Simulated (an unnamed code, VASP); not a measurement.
Ga15P16: results and run times by method

The system is a supercell of composition Ga15P16 with a charge of −3 per cell. A run at the HSE06 level (31 atoms, 1×1×1 shifted k mesh) finished in 51 min in VASP, with 1 MPI rank on an Intel Xeon Platinum 8259CL (Cascade Lake).

Cell: 31 atoms, edges of 9.442 Å, angles of 109.5°, 20.91 Å³ per atom. Single points with forces and stress, run with VASP 6.6.1. Settings: plane waves to 400 eV with PAW (Ga_d, P); no spin polarisation.

Method  k mesh         Largest force (eV/Å)  Wall time  Hardware                                               Notes
PBE     2×2×2 shifted  0.283                 11 min     1 MPI rank, Intel Xeon                                 also fields on a grid
HSE06   1×1×1 shifted  0.317                 51 min     1 MPI rank, Intel Xeon Platinum 8259CL (Cascade Lake)  PRECFOCK = Fast

No ratio is drawn from the two times, since the runs differ in hardware and settings. The time of HSE06 includes a first step with PBE, which took 6.9 min.

The cell is the same as above. Single points with forces, run with the unnamed code. Settings: no spin polarisation. Hardware for each run: 8 threads of an Arm Neoverse V1.

Method  Basis                         k mesh         Gap (eV)  Largest force (eV/Å)
PBE     PAW (an earlier set), 420 eV  2×2×2 shifted  0.59      0.279
r²SCAN  PAW (an earlier set), 500 eV  1×1×1 shifted  0.75      0.378

Each step of the HSE06 run was launched with:
    mpirun -np 1 vasp_std > vasp.out

Each time is the wall time of a single run on a host shared with other jobs, which makes it rough. Gaps lie between the cell's highest filled and lowest empty level on the k mesh. The 1×1×1 mesh is coarse, and a denser one would cost more. The results hold for the settings shown, and need not be converged.
